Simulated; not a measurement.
# Sr2CaWO6 at 4 levels of theory: results, times and hardware

The system is a crystal of composition Sr2CaWO6. A run at the HSE06 level (20 atoms, 4×2×4 k mesh) finished in 4.4 min, on one NVIDIA H100 GPU and 2 threads of an AMD EPYC 7R13 (Zen 3).

Cell: 20 atoms, space group Pmmn, edges of 5.781, 8.243 and 5.979 Å, angles of 90°, 14.24 Å³ per atom. Single points with forces, stress and bands on a path, computed with an electronic-structure code. Settings: no spin polarisation. Each one ran with one NVIDIA H100 GPU and 2 threads of an AMD EPYC 7R13 (Zen 3).
- PBE (plane waves to 420 eV with PAW; 4×4×4 mesh): 32 s; gap 2.95 eV, pressure 3.7 GPa, largest force 0.368 eV/Å
- r²SCAN (plane waves to 500 eV with PAW; 4×4×4 mesh): 31 s; gap 3.31 eV, pressure 0.0 GPa, largest force 0.004 eV/Å
- HSE06 (plane waves to 420 eV with PAW; 4×2×4 mesh; also fields on a grid): 4.4 min; gap 4.33 eV, pressure −0.9 GPa, largest force 0.355 eV/Å
- PBE0 (plane waves to 420 eV with PAW; 4×2×4 mesh): 2.5 min; gap 5.09 eV, pressure −1.0 GPa, largest force 0.348 eV/Å

No ratio to PBE is drawn for r²SCAN, HSE06 or PBE0, since the runs differ in settings.

Starting cell: 20 atoms, space group Pmmn, edges of 5.803, 8.311 and 6.097 Å, angles of 90°, 14.70 Å³ per atom. Relaxation of cell and atoms, computed with an electronic-structure code. Further output: fields on a grid. Settings: plane waves to 500 eV with PAW; a 4×4×4 k mesh; no spin polarisation. r²SCAN took 90 s on one NVIDIA H100 GPU and 2 threads of an AMD EPYC 7R13 (Zen 3). Result: relaxed volume 14.24 Å³/atom, gap 3.31 eV.

Times are wall-clock times, each measured once on a host shared with other jobs, which makes it rough. Other jobs may have used the GPU too. The times of the program are those of a development build of December 2026. Gaps are read on the k mesh, which can miss the band edges. The results hold for the settings shown, and need not be converged.
